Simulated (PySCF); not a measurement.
# Timings for C2H11NOSi: PBE, CCSD(T) and more

C2H11NOSi has 16 atoms, and is taken here as neutral and with spin multiplicity 1. A run at the CCSD(T)/def2-SVP level (129 basis functions) finished in 77 s in PySCF, on 2 threads of an Intel Xeon 6975P-C (Granite Rapids). Every run below took under five minutes.

Neighbour distances include: Si–O 2.07 Å, Si–N 1.87 Å, C–N 1.45 to 1.46 Å, Si–H 1.48 to 1.52 Å. The geometry comes from a search for a transition state. Single points, run with PySCF 2.14.0. Settings: density fitting. Hardware for each run: 2 threads of an Intel Xeon 6975P-C (Granite Rapids).

| Method | Basis | Energy (hartree) | Correlation energy (hartree) | HOMO–LUMO gap (eV) | Dipole (D) | Wall time | Notes |
| --- | --- | --- | --- | --- | --- | --- | --- |
| PBE-D4 | def2-TZVPP (320 functions) | −501.96285 | – | 5.44 | 2.84 | 30 s |  |
| SVWN5 | def2-TZVPP (320 functions) | −499.44404 | – | 5.25 | 2.84 | 23 s |  |
| r²SCAN-D4 | def2-TZVPP (320 functions) | −502.22617 | – | 6.17 | 2.90 | 57 s |  |
| B3LYP-D4 | def2-TZVPP (320 functions) | −502.42159 | – | 7.15 | 2.88 | 28 s |  |
| PBE0-D4 | def2-TZVPP (320 functions) | −502.00956 | – | 7.59 | 2.89 | 25 s |  |
| ωB97M-V | def2-TZVPP (320 functions) | −502.23930 | – | 11.42 | 2.90 | 2.4 min |  |
| B2PLYP | def2-TZVPP (320 functions) | −502.07177 | – | – | – | 33 s | 9 frozen orbitals |
| MP2 | def2-TZVPP (320 functions) | −501.42171 | −0.99025 | – | – | 4.8 s | 9 frozen orbitals |
| CCSD(T) | def2-SVP (129 functions) | −500.96008 | −0.88025 | – | – | 77 s | 9 frozen orbitals |

With matching settings and hardware, ωB97M-V/def2-TZVPP took about 4.9 times as long as PBE-D4/def2-TZVPP, B2PLYP/def2-TZVPP about 1.1 times and MP2/def2-TZVPP about 0.16 times. A ratio under one can come from fewer iterations or a quieter host. No ratio to PBE-D4/def2-TZVPP is drawn for CCSD(T)/def2-SVP, since the runs differ in settings.

The CCSD(T)/def2-SVP run was launched with `python input.py`.

Times are wall-clock times, each measured once on a shared host, where other jobs can slow it. The results hold for the settings shown, and need not be converged.
